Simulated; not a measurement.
# What r²SCAN and CCSD(T) cost for C3H8SeSi2

C3H8SeSi2 (SMILES CC1=C[SiH2][Se][SiH2]1) has 14 atoms, and is taken here as neutral and with spin multiplicity 1. A run at the CCSD(T)/def2-SVP level (150 basis functions) needed 35 s, on 4 threads of an Arm Neoverse V1. Every run below took under a minute.

Neighbour distances include: Si–Se 2.30 to 2.31 Å, Si–C 1.87 to 1.89 Å, C–C 1.35 to 1.51 Å, Si–H 1.49 Å. Single points, computed with an electronic-structure code. Each run used 4 threads of an Arm Neoverse V1.
- PBE0 (def2-SVPD, 213 functions; also forces): 8.1 s; energy −3098.49681 hartree, HOMO–LUMO gap 5.92 eV, dipole 2.42 D
- MP2 (def2-TZVPP, 337 functions; 22 frozen orbitals): 13 s; energy −3097.09025 hartree, correlation energy −1.00162 hartree
- CCSD(T) (def2-SVP, 150 functions; 22 frozen orbitals): 35 s; energy −3096.37785 hartree, correlation energy −0.92146 hartree

No ratio to PBE0/def2-SVPD is drawn for MP2/def2-TZVPP or CCSD(T)/def2-SVP, since the runs differ in settings.

Another geometry was used too. Neighbour distances include: Si–Se 2.28 to 2.30 Å, Si–C 1.88 to 1.90 Å, C–C 1.34 to 1.50 Å, Si–H 1.46 Å. Single point, computed with an electronic-structure code. Settings: def2-SVP (150 functions); no search from other starts. r²SCAN-D4 took 2.5 s on 4 threads of an Arm Neoverse V1. Result: energy −3099.02285 hartree.

The CCSD(T)/def2-SVP run was launched with `dft run input.yaml --threads 4 --pin off --max-ram 7830MiB --events-out events.jsonl --progress --plain --runs-dir runs`.

Times are wall-clock times, each measured once on a host shared with other jobs, which makes it rough. The program was a development build of December 2026, and later builds may differ in speed. Unless noted, its times include a search for a lower state from other starts. Results belong to these settings; their convergence is not shown here.
